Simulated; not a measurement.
# The cost of calculations on SnSiH5Cl

SnSiH5Cl has 8 atoms, and is taken here as neutral and with spin multiplicity 1. A run at the r²SCAN-D4/def2-SVP level (87 basis functions) needed 1.2 s, on 2 threads of an Arm Neoverse V2. Every run below took under ten seconds.

Neighbour distances: Sn–Cl 2.39 Å, Sn–Si 2.61 Å, Si–H 1.48 Å. No bond of normal length joins SnSiH2Cl, H, H and H, which come within 0.78 Å. Single points, run with an electronic-structure code. Each run used 2 threads of an Arm Neoverse V2.
- r²SCAN-D4 (def2-SVP, 87 functions; no search from other starts; core potential): 1.2 s; energy −966.75017 hartree
- HF (STO-3G, 50 functions): 0.32 s; energy −6706.29309 hartree

No cost ratio is given, since the runs differ in settings.

The r²SCAN-D4/def2-SVP run was launched with `dft run input.yaml --threads 2 --pin off --max-ram 4350MiB --events-out events.jsonl --progress --plain --runs-dir runs`.

Times are wall-clock times, each measured once on a shared host, where other jobs can slow it. The times of the program are those of a development build of December 2026. Unless noted, its times include a search for a lower state from other starts. The results hold for the settings shown, and need not be converged.
